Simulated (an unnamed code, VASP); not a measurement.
# What PBE and r²SCAN cost for CeB2C2

The system is a crystal of composition CeB2C2. A run at the r²SCAN level (10 atoms, 4×4×6 k mesh) finished in 10 min in VASP, with 1 MPI rank on an Intel Xeon.

Starting cell: 10 atoms, space group P4/mbm, edges of 5.392, 5.392 and 3.842 Å, angles of 90°, 11.17 Å³ per atom. Relaxation of cell and atoms, run with the unnamed code. Further output: DOS, Bader charges, populations and fields on a grid. Settings: plane waves to 420 eV with PAW; a 4×4×6 k mesh; no spin polarisation; started from an earlier run; PBE. Result: relaxed volume 10.89 Å³/atom, no gap.

Another cell: 10 atoms, space group P4/mbm, edges of 5.437, 5.437 and 3.873 Å, angles of 90°, 11.45 Å³ per atom. Single point with forces and stress, computed with VASP 6.6.1. Settings: plane waves to 800 eV with PAW (B, C, Ce); a 4×4×6 k mesh; no spin polarisation. r²SCAN took 10 min with 1 MPI rank on an Intel Xeon. Result: no gap, pressure −8.5 GPa, largest force 0.145 eV/Å.

The time of r²SCAN includes a first step with PBE, which took 3.9 min.

Each step of the r²SCAN run was launched with `mpirun -np 1 vasp_std > vasp.out`.

Times are wall-clock times, each measured once on a host shared with other jobs, which makes it rough. The results hold for the settings shown, and need not be converged.
